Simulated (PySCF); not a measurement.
# How long does r²SCAN take for CeSF?

CeSF has 3 atoms, and is taken here with a charge of +1 and with spin multiplicity 1. A run at the r²SCAN level (110 basis functions) took 24 s in PySCF, on 2 threads of an Intel Xeon at 2.5 GHz (Skylake/Cascade Lake), building on an earlier run. Every run below took under a minute.

Neighbour distances: Ce–S 2.25 Å, Ce–F 1.95 Å. Single points with forces, run with PySCF 2.14.0. Settings: Ce def2-SVP with ECP28, S def2-SVP, F def2-SVP (110 functions); density fitting; started from an earlier run. Each run used 2 threads of an Intel Xeon at 2.5 GHz (Skylake/Cascade Lake).
- BLYP: 38 s; energy −972.68821 hartree, HOMO–LUMO gap 0.64 eV
- r²SCAN: 24 s; energy −972.78761 hartree, HOMO–LUMO gap 1.07 eV

No cost ratio is given, because of a start from an earlier run.

The r²SCAN run was launched with `OMP_NUM_THREADS=2 python run.py`.

Times are wall-clock times, each measured once on a shared host, where other jobs can slow it. The results hold for the settings shown, and need not be converged.
